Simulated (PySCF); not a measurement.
# What B97-2 and PBE0 cost for C3H12O2SeSi2

C3H12O2SeSi2 (SMILES CO[SiH](C)O[SiH](C)[SeH]) has 20 atoms, and is taken here as neutral and with spin multiplicity 1. A run at the PBE0/def2-SVP level (198 basis functions) needed 34 s in PySCF, on 1 thread of an Arm Neoverse N1. Every run below took under a minute.

Neighbour distances include: Si–Se 2.30 Å, Si–O 1.61 to 1.64 Å, Si–C 1.88 to 1.89 Å, C–O 1.40 Å. NMR calculation, computed with PySCF 2.14.0 (with in-house routines). Settings: 6-31G* (162 functions); density fitting. B97-2 took 55 s on 1 thread of an Arm Neoverse N1. Result: mean C shielding 176.7 ppm, mean H shielding 30.44 ppm, HOMO–LUMO gap 7.15 eV.

The geometry is the same as above. Single point, computed with PySCF 2.14.0 (with in-house routines). Settings: def2-SVP (198 functions); density fitting. PBE0 took 34 s on 1 thread of an Arm Neoverse N1. Result: energy −3251.17835 hartree, HOMO–LUMO gap 7.35 eV, dipole 1.84 D.

Times are wall-clock times, each measured once on a host shared with other jobs, which makes it rough. Results belong to these settings; their convergence is not shown here.
